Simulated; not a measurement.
# Mo31CuHS64: results and run times by method

The system is a supercell of composition Mo31CuHS64 with a charge of −1 per cell. A run at the HSE06 level (97 atoms, 1×1×1 shifted k mesh) finished in 3.6 min, on one NVIDIA H100 GPU and 4 threads of an AMD EPYC 7R13 (Zen 3), building on an earlier run.

Cell: 97 atoms, edges of 12.489, 12.489 and 12.083 Å, angles of 90°, 90° and 120°, 16.83 Å³ per atom. Single points with forces, computed with an electronic-structure code. Settings: spin-polarised; total moment held. Hardware for each run: one NVIDIA H100 GPU and 4 threads of an AMD EPYC 7R13 (Zen 3).

| Method | Basis | k mesh | Gap (eV) | Largest force (eV/Å) | Net moment (μB) | Wall time | Notes |
| --- | --- | --- | --- | --- | --- | --- | --- |
| PBE | PAW (an earlier set), 420 eV | 2×2×2 shifted | 0.11 | 0.087 | 1.00 | 45 s | started from an earlier run; also populations, field gradients and analysis of states |
| r²SCAN | PAW (an earlier set), 500 eV | 1×1×1 shifted | 0.22 | 0.391 | 1.00 | 13 s |  |
| HSE06 | PAW (an earlier set), 420 eV | 1×1×1 shifted | – | 0.646 | – | 3.6 min | started from an earlier run; also populations, field gradients and analysis of states |

No ratio to PBE is drawn for r²SCAN or HSE06, since the runs differ in settings. At one k point in this cell, the results of HSE06 may be off.

Each time is the wall time of a single run on a shared host, where other jobs can slow it. Other jobs may have used the GPU too. The program was a development build of December 2026, and later builds may differ in speed. With spin, its times can include a search for a lower state. Gaps lie between the cell's highest filled and lowest empty level on the k mesh. Results belong to these settings; their convergence is not shown here.
